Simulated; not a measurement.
# C4H6N2O2S: results and run times by method

C4H6N2O2S (SMILES COCOc1ncns1) has 15 atoms, and is taken here as neutral and with spin multiplicity 1. A run at the CCSD(T)/def2-SVP level (160 basis functions) finished in 62 s, on 4 threads of an Arm Neoverse V1. Every run below took under five minutes.

Neighbour distances include: N–S 1.69 Å, C–S 1.75 Å, C–O 1.33 to 1.45 Å, C–N 1.30 to 1.37 Å. Single points, run with an electronic-structure code. Each run used 4 threads of an Arm Neoverse V1.
- MP2 (def2-TZVPP, 374 functions; 13 frozen orbitals): 13 s; energy −812.94230 hartree, correlation energy −1.68314 hartree
- CCSD(T) (def2-SVP, 160 functions; 13 frozen orbitals): 62 s; energy −812.07936 hartree, correlation energy −1.45037 hartree

No cost ratio is given, since the runs differ in settings.

Another geometry was used too. Neighbour distances include: N–S 1.64 Å, C–S 1.76 Å, C–O 1.32 to 1.43 Å, C–N 1.29 to 1.35 Å. Single point, run with an electronic-structure code. Settings: def2-SVP (160 functions); no search from other starts. r²SCAN-D4 took 2.5 s on 4 threads of an Arm Neoverse V1. Result: energy −813.46509 hartree.

The CCSD(T)/def2-SVP run was launched with `dft run input.yaml --threads 4 --pin off --max-ram 7830MiB --events-out events.jsonl --progress --plain --runs-dir runs`.

Times are wall-clock times, each measured once on a host shared with other jobs, which makes it rough. The times of the program are those of a development build of December 2026. Unless noted, its times include a search for a lower state from other starts. Results belong to these settings; their convergence is not shown here.
